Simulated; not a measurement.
ZrH2Cl4: results and run times by method

ZrH2Cl4 has 7 atoms, and is taken here as neutral and with spin multiplicity 1. A run at the CCSD(T)/def2-TZVPP level (252 basis functions) needed 1.9 min, on 8 threads of an Arm Neoverse V2. Every run below took under five minutes.

Neighbour distances: Zr–Cl 2.31 to 2.99 Å, Zr–H 1.84 Å, Cl–H 1.28 Å. The geometry need not be a minimum. Single points, run with an electronic-structure code. Settings: core potential. Each one ran with 8 threads of an Arm Neoverse V2.

Method     Basis                       Energy (hartree)  Correlation energy (hartree)  HOMO–LUMO gap (eV)  Wall time  Notes
LDA        def2-TZVPP (252 functions)  −1883.27836       –                             –                   0.90 s
PBE-D4     def2-TZVPP (252 functions)  −1888.61814       –                             –                   1.4 s
B97M-V     def2-TZVPP (252 functions)  −1888.89796       –                             –                   6.0 s
r²SCAN-D4  def2-TZVPP (252 functions)  −1889.26135       –                             –                   3.1 s
B3LYP-D4   def2-TZVPP (252 functions)  −1889.44507       –                             –                   2.0 s
PBE0-D4    def2-TZVPP (252 functions)  −1888.73909       –                             6.29                2.4 s
ωB97M-V    def2-TZVPP (252 functions)  −1889.17214       –                             –                   6.5 s
B2PLYP     def2-TZVPP (252 functions)  −1888.74701       –                             –                   3.4 s      20 frozen orbitals
MP2        def2-QZVPP (421 functions)  −1887.30345       −1.25564                      –                   7.5 s      20 frozen orbitals
RPA@PBE    def2-TZVPP (252 functions)  −1887.72376       −1.81211                      –                   3.1 s      20 frozen orbitals
CCSD(T)    def2-TZVPP (252 functions)  −1887.23391       −1.24146                      –                   1.9 min    20 frozen orbitals

At the same numerical settings on the same kind of machine, B2PLYP/def2-TZVPP took about 2.4 times as long as PBE-D4/def2-TZVPP, RPA@PBE/def2-TZVPP about 2.1 times and CCSD(T)/def2-TZVPP about 78 times. No ratio to PBE-D4/def2-TZVPP is drawn for MP2/def2-QZVPP, since the runs differ in settings.

The CCSD(T)/def2-TZVPP run was launched with:
    dft run in.yaml --threads 8 --pin off --events-out ev --progress --plain --max-ram 19148MiB

Times are wall-clock times, each measured once on a host shared with other jobs, which makes it rough. The times of the program are those of a development build of December 2026. Unless noted, its times include a search for a lower state from other starts. The results hold for the settings shown, and need not be converged.
